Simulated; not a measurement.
# The cost of calculations on BPNH2F

BPNH2F (SMILES BN=PF) has 6 atoms, and is taken here as neutral and with spin multiplicity 1. A run at the r²SCAN-D4/def2-SVP level (70 basis functions) finished in 2.9 s, on 1 thread of an AMD EPYC (Zen 3). Every run below took under ten seconds.

Neighbour distances: P–F 1.66 Å, P–N 1.52 Å, B–N 1.35 Å, B–H 1.17 Å. Single points, run with an electronic-structure code. Hardware for each run: 1 thread of an AMD EPYC (Zen 3).

| Method | Basis | Energy (hartree) | HOMO–LUMO gap (eV) | Wall time | Notes |
| --- | --- | --- | --- | --- | --- |
| r²SCAN-D4 | def2-SVP (70 functions) | −521.66586 | 4.31 | 2.9 s | no search from other starts |
| HF | STO-3G (26 functions) | −514.21887 | – | 0.41 s |  |

No ratio is drawn from the two times, since the runs differ in settings.

The r²SCAN-D4/def2-SVP run was launched with `dft run input.yaml --threads 1 --pin off --max-ram 2610MiB --events-out events.jsonl --progress --plain --runs-dir runs`.

Each time is the wall time of a single run on a host shared with other jobs, which makes it rough. The times of the program are those of a development build of December 2026. Unless noted, its times include a search for a lower state from other starts. Results belong to these settings; their convergence is not shown here.
